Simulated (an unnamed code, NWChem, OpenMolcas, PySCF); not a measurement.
C2H2O: results and run times by method

C2H2O (SMILES C#CO) has 5 atoms, and is taken here as neutral and with spin multiplicity 3, which need not be its ground state. A run at the CCSD(T)/cc-pVTZ level (118 basis functions) needed 3.1 min in the unnamed code, on 1 thread of an Arm Neoverse V1.

Neighbour distances: C–O 1.30 Å, C–C 1.20 Å, O–H 0.96 Å, C–H 1.06 Å. Single points, computed with the unnamed code. Settings: unrestricted.

Method   Basis                    Energy (hartree)  Correlation energy (hartree)  Wall time  Hardware                         Notes
PBE      STO-3G (17 functions)    −150.08991        –                             2.5 s      1 thread, AMD EPYC 9R14 (Zen 4)
revPBE   STO-3G (17 functions)    −150.23967        –                             2.5 s      1 thread, AMD EPYC 9R14 (Zen 4)
r²SCAN   STO-3G (17 functions)    −150.20466        –                             5.7 s      1 thread, AMD EPYC 9R14 (Zen 4)
HF       STO-3G (17 functions)    −149.46068        –                             0.34 s     1 thread, AMD EPYC 9R14 (Zen 4)
HSE06    STO-3G (17 functions)    −150.10482        –                             1.9 s      1 thread, AMD EPYC 9R14 (Zen 4)
PBE0     STO-3G (17 functions)    −150.11241        –                             1.5 s      1 thread, AMD EPYC 9R14 (Zen 4)
ωB97M-V  STO-3G (17 functions)    −150.25024        –                             24 s       1 thread, AMD EPYC 9R14 (Zen 4)
B2PLYP   STO-3G (17 functions)    −150.03449        –                             2.2 s      1 thread, AMD EPYC 9R14 (Zen 4)  3 frozen orbitals
MP2      STO-3G (17 functions)    −149.57024        −0.10956                      0.37 s     1 thread, AMD EPYC 9R14 (Zen 4)  3 frozen orbitals
RPA@PBE  STO-3G (17 functions)    −149.68979        −0.25960                      4.2 s      1 thread, AMD EPYC 9R14 (Zen 4)  3 frozen orbitals
CCSD(T)  cc-pVTZ (118 functions)  −152.06964        −0.53853                      3.1 min    1 thread, Arm Neoverse V1        3 frozen orbitals
full CI  STO-3G (17 functions)    −149.64151        –                             58 s       1 thread, AMD EPYC 9R14 (Zen 4)  3 frozen orbitals

No ratio to PBE/STO-3G is drawn for the higher levels, because of different hardware or settings or searches for a lower state.

The geometry is the same as above. Single points, run with OpenMolcas 26.06. Settings: cc-pVTZ (118 functions); unrestricted. Each one ran with 1 thread of an Arm Neoverse V1.

Method  Energy (hartree)  Dipole (D)
PBE     −152.21205        2.66
r²SCAN  −152.30237        2.79
HF      −151.50268        6.63
B3LYP   −152.38654        2.41

The geometry is the same as above. Single points, run with NWChem 7.3.0. Settings: cc-pVTZ (118 functions); unrestricted. Each one ran with 1 thread of an Intel Xeon 6975P-C (Granite Rapids).

Method  Energy (hartree)  Correlation energy (hartree)  Dipole (D)  Notes
r²SCAN  −152.29451        –                             1.97
HF      −151.50268        –                             6.63
B3LYP   −152.38654        –                             2.41
MP2     −152.01931        −0.51663                      –           3 frozen orbitals

The geometry is the same as above. Single points, computed with PySCF 2.14.0. Settings: cc-pVTZ (118 functions); unrestricted. Each run used 1 thread of an Arm Neoverse V1.

Method  Energy (hartree)  Dipole (D)
SVWN5   −151.13703        2.56
r²SCAN  −152.30237        2.79
PBE0    −152.20318        2.15

The CCSD(T)/cc-pVTZ run was launched with:
    dft run input.yaml --threads 1 --pin off --max-ram 3480MiB --events-out events.jsonl --progress --plain --runs-dir runs

Each time is the wall time of a single run on a shared host, where other jobs can slow it. The times of the unnamed code are those of a development build of December 2026. Unless noted, its times include a search for a lower state from other starts. The results hold for the settings shown, and need not be converged.
